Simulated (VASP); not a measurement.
# Sr2Cu2TeO6 at 2 levels of theory: results, times and hardware

The system is a crystal of composition Sr2Cu2TeO6. A run at the r²SCAN level (11 atoms, 5×5×4 k mesh) took 27 min in VASP, with 1 MPI rank on an Intel Xeon.

Cell: 11 atoms, space group C2/m, edges of 5.417, 5.417 and 6.196 Å, angles of 77.2°, 77.2° and 113.3°, 13.90 Å³ per atom. Single point with forces and stress, run with VASP 6.6.1. Settings: plane waves to 600 eV with PAW (Cu, O, Sr_sv, Te); a 5×5×5 k mesh; no spin polarisation. LDA took 12 min with 1 MPI rank on an Intel Xeon. Result: no gap, pressure −1.9 GPa, largest force 0.702 eV/Å.

The forces show that the atoms are well away from equilibrium.

Another cell: 11 atoms, space group C2/m, edges of 5.506, 5.506 and 6.297 Å, angles of 77.2°, 77.2° and 113.3°, 14.59 Å³ per atom. Single point with forces and stress, run with VASP 6.6.1. Settings: plane waves to 660 eV with PAW (Cu, O, Sr_sv, Te); a 5×5×4 k mesh; no spin polarisation. r²SCAN took 27 min with 1 MPI rank on an Intel Xeon. Result: no gap, pressure −2.8 GPa, largest force 1.062 eV/Å.

The forces show that the atoms are well away from equilibrium. The time of r²SCAN includes a first step with PBE, which took 11 min.

Each step of the r²SCAN run was launched with `mpirun -np 1 vasp_std > vasp.out`.

Each time is the wall time of a single run on a host shared with other jobs, which makes it rough. The results hold for the settings shown, and need not be converged.
